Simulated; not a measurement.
# Hf16H2O31: results and run times by method

The system is a supercell of composition Hf16H2O31. A run at the HSE06 level (49 atoms, 1×1×1 shifted k mesh) took 24 s, on one NVIDIA H100 GPU and 4 threads of an AMD EPYC 7R13 (Zen 3).

Cell: 49 atoms, edges of 10.192, 10.353 and 5.271 Å, angles of 90°, 99.6° and 90°, 11.19 Å³ per atom. Single points with forces, populations and analysis of states, computed with an electronic-structure code. Settings: a 1×1×1 shifted k mesh; no spin polarisation; symmetry off. Each one ran with one NVIDIA H100 GPU and 4 threads of an AMD EPYC 7R13 (Zen 3).

| Method | Basis | Gap (eV) | Largest force (eV/Å) | Wall time |
| --- | --- | --- | --- | --- |
| r²SCAN | PAW, 500 eV | 1.62 | 0.561 | 5.6 s |
| HSE06 | PAW, 420 eV | 2.28 | 0.712 | 24 s |

No ratio is drawn from the two times, since the runs differ in settings. At one k point in this cell, the results of HSE06 may be off. The forces show that the atoms are well away from equilibrium.

The HSE06 run was launched with `dft run in.yaml --threads 4 --pin off --max-ram 61750MiB --runs-dir r --events-out ev --progress --plain --backend cuda --devices 0, --max-vram 37GiB`.

Each time is the wall time of a single run on a host shared with other jobs, which makes it rough. Other jobs may have used the GPU too. The times of the program are those of a development build of December 2026. Gaps lie between the cell's highest filled and lowest empty level on the k mesh. The 1×1×1 mesh is coarse, and a denser one would cost more. Results belong to these settings; their convergence is not shown here.
